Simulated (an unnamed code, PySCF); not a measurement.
What PBE and CCSD(T) cost for C3H5

C3H5 has 8 atoms, and is taken here as neutral and with spin multiplicity 2. A run at the CCSD(T)/def2-TZVPP level (163 basis functions) needed 60 s in the unnamed code, on 2 threads of an Arm Neoverse V2.

Neighbour distances: C–C 1.31 to 1.50 Å, C–H 1.08 to 1.09 Å. Single points, run with the unnamed code. Settings: unrestricted. Each one ran with 2 threads of an Arm Neoverse V2.

Method     Basis                       Energy (hartree)  Correlation energy (hartree)  Wall time  Notes
BLYP-D4    def2-TZVPP (163 functions)  −117.21297        –                             1.8 s
PBE-D4     def2-TZVPP (163 functions)  −117.09983        –                             1.8 s
B97M-V     def2-TZVPP (163 functions)  −117.26489        –                             8.0 s
r²SCAN-D4  def2-TZVPP (163 functions)  −117.19093        –                             3.5 s
B3LYP-D4   def2-TZVPP (163 functions)  −117.27761        –                             2.2 s
PBE0-D4    def2-TZVPP (163 functions)  −117.11700        –                             2.3 s
ωB97M-V    def2-TZVPP (163 functions)  −117.19390        –                             6.5 s
B2PLYP     def2-TZVPP (163 functions)  −117.14913        –                             3.6 s      3 frozen orbitals
MP2        def2-QZVPP (321 functions)  −116.96771        −0.48780                      11 s       3 frozen orbitals
RPA@PBE    def2-TZVPP (163 functions)  −117.25318        −0.81090                      3.1 s      3 frozen orbitals
CCSD(T)    def2-TZVPP (163 functions)  −116.99647        −0.52190                      60 s       3 frozen orbitals

No ratio to PBE-D4/def2-TZVPP is drawn for the higher levels, because of different settings or searches for a lower state. ⟨S²⟩ of the unrestricted determinant reaches 0.93, against 0.75 for a pure spin state.

Another geometry was used too. Neighbour distances: C–C 1.32 to 1.50 Å, C–H 1.09 to 1.11 Å. Single points, computed with PySCF 2.14.0 (with in-house routines). Settings: def2-TZVP (123 functions); unrestricted; density fitting. Each one ran with 1 thread of an Arm Neoverse V1.

Method       Energy (hartree)  Dipole (D)
OPBE         −117.21158        0.78
M06-L        −117.24447        0.72
HF           −116.47263        0.65
PBE0-D3(BJ)  −117.11609        0.78

⟨S²⟩ of the unrestricted determinant reaches 0.94, against 0.75 for a pure spin state.

The CCSD(T)/def2-TZVPP run was launched with:
    dft run in.yaml --threads 2 --pin off --events-out ev --progress --plain --max-ram 4352MiB

Each time is the wall time of a single run on a host shared with other jobs, which makes it rough. The unnamed code was a development build of December 2026, and later builds may differ in speed. Unless noted, its times include a search for a lower state from other starts. The results hold for the settings shown, and need not be converged.
